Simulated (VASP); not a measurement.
# Cl: results and run times by method

The system is a crystal of composition Cl. A relaxation of cell and atoms at the r²SCAN level (1 atom, 8×8×8 k mesh) finished in 63 s in VASP, with 1 MPI rank on an Intel Xeon Platinum 8259CL (Cascade Lake). Every run below took under five minutes.

Starting cell: 1 atom, space group Pm-3m, edges of 2.910 Å, angles of 90°, 24.64 Å³ per atom. Relaxations of cell and atoms, computed with VASP 6.6.1. Settings: plane waves to 600 eV with PAW (Cl); no spin polarisation.

| Method | k mesh | Relaxed volume (Å³/atom) | Gap (eV) | Wall time | Hardware |
| --- | --- | --- | --- | --- | --- |
| PBE | 16×16×16 | 23.36 | none | 30 s | 1 MPI rank, Intel Xeon Platinum 8375C (Ice Lake) |
| r²SCAN | 8×8×8 | 22.88 | none | 63 s | 1 MPI rank, Intel Xeon Platinum 8259CL (Cascade Lake) |

No ratio is drawn from the two times, since the runs differ in hardware and settings. The time of r²SCAN includes a first step with PBE, which took 4.6 s.

Each step of the r²SCAN run was launched with `mpirun -np 1 vasp_std > vasp.out`.

Times are wall-clock times, each measured once on a shared host, where other jobs can slow it. The results hold for the settings shown, and need not be converged.
